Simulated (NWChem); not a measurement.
# C2H6NO at 2 levels of theory: results, times and hardware

C2H6NO (SMILES CCN[O]) has 10 atoms, and is taken here as neutral and with spin multiplicity 2. A run at the B3LYP/6-31G* level (72 basis functions) needed 83 s in NWChem, on 1 thread of an Intel Xeon Platinum 8488C (Sapphire Rapids).

Neighbour distances include: N–O 1.27 Å, C–N 1.44 Å, C–C 1.52 Å, N–H 1.02 Å. Single points with forces, computed with NWChem 7.3.0. Settings: unrestricted. Hardware for each run: 1 thread of an Intel Xeon Platinum 8488C (Sapphire Rapids).
- HF (3-21G, 48 functions): 4.8 s; energy −207.29824 hartree, dipole 2.96 D
- B3LYP (6-31G*, 72 functions; Cartesian functions): 83 s; energy −209.71696 hartree, dipole 3.26 D

No ratio is drawn from the two times, since the runs differ in settings.

The B3LYP/6-31G* run was launched with `nwchem geom.nw > geom.out`.

Times are wall-clock times, each measured once on a shared host, where other jobs can slow it. Results belong to these settings; their convergence is not shown here.
